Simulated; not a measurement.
# CsAsO3 at 2 levels of theory: results, times and hardware

The system is a crystal of composition CsAsO3. A relaxation of cell and atoms at the r²SCAN level (5 atoms, 4×4×4 k mesh) finished in 3.4 min, on 1 thread of an Arm Neoverse V2.

Starting cell: 5 atoms, space group P4mm, edges of 4.434, 4.434 and 4.489 Å, angles of 90°, 17.65 Å³ per atom. Relaxations of cell and atoms, run with an electronic-structure code. Settings: a 4×4×4 k mesh; no spin polarisation.

| Method | Basis | Relaxed volume (Å³/atom) | Gap (eV) | Wall time | Hardware |
| --- | --- | --- | --- | --- | --- |
| PBE | PAW, 420 eV | 16.79 | none | 3.3 min | 1 thread, Arm Neoverse N1 |
| r²SCAN | PAW, 500 eV | 16.09 | none | 3.4 min | 1 thread, Arm Neoverse V2 |

No cost ratio is given, since the runs differ in hardware and settings.

The r²SCAN run was launched with `dft run input.yaml --threads 1 --pin off --max-ram 3072MiB --backend cpu --events-out ev --progress --plain --runs-dir out`.

Each time is the wall time of a single run on a host shared with other jobs, which makes it rough. The times of the program are those of a development build of December 2026. The results hold for the settings shown, and need not be converged.
